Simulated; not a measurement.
# What PBE and CCSD(T) cost for SiHClF2

SiHClF2 has 5 atoms, and is taken here as neutral and with spin multiplicity 1. A run at the CCSD(T)/def2-TZVPP level (160 basis functions) finished in 31 s, on 2 threads of an Arm Neoverse V2.

Neighbour distances: Si–Cl 2.02 Å, Si–F 1.58 Å, Si–H 1.46 Å. The geometry need not be a minimum. Single points, computed with an electronic-structure code. Each run used 2 threads of an Arm Neoverse V2.

| Method | Basis | Energy (hartree) | Correlation energy (hartree) | HOMO–LUMO gap (eV) | Wall time | Notes |
| --- | --- | --- | --- | --- | --- | --- |
| BLYP-D4 | def2-TZVPP (160 functions) | −950.27267 | – | – | 1.5 s |  |
| PBE-D4 | def2-TZVPP (160 functions) | −949.75777 | – | – | 1.4 s |  |
| B97M-V | def2-TZVPP (160 functions) | −950.02026 | – | – | 6.0 s |  |
| r²SCAN-D4 | def2-TZVPP (160 functions) | −950.15085 | – | – | 3.5 s |  |
| HF | STO-3G (29 functions) | −936.93528 | – | – | 0.10 s |  |
| B3LYP-D4 | def2-TZVPP (160 functions) | −950.32584 | – | – | 2.2 s |  |
| PBE0-D4 | def2-TZVPP (160 functions) | −949.82328 | – | 10.60 | 2.0 s |  |
| ωB97M-V | def2-TZVPP (160 functions) | −950.19958 | – | – | 7.0 s |  |
| B2PLYP | def2-TZVPP (160 functions) | −949.93679 | – | – | 3.4 s | 12 frozen orbitals |
| MP2 | def2-QZVPP (284 functions) | −949.12051 | −0.88039 | – | 8.5 s | 12 frozen orbitals |
| RPA@PBE | def2-TZVPP (160 functions) | −949.39826 | −1.24410 | – | 3.1 s | 12 frozen orbitals |
| CCSD(T) | def2-TZVPP (160 functions) | −949.05874 | −0.85093 | – | 31 s | 12 frozen orbitals |

With matching settings and hardware, B2PLYP/def2-TZVPP took about 2.5 times as long as PBE-D4/def2-TZVPP, RPA@PBE/def2-TZVPP about 2.3 times and CCSD(T)/def2-TZVPP about 23 times. No ratio to PBE-D4/def2-TZVPP is drawn for MP2/def2-QZVPP, since the runs differ in settings.

The CCSD(T)/def2-TZVPP run was launched with `dft run in.yaml --threads 2 --pin off --events-out ev --progress --plain --max-ram 4352MiB`.

Each time is the wall time of a single run on a host shared with other jobs, which makes it rough. The times of the program are those of a development build of December 2026. Unless noted, its times include a search for a lower state from other starts. Results belong to these settings; their convergence is not shown here.
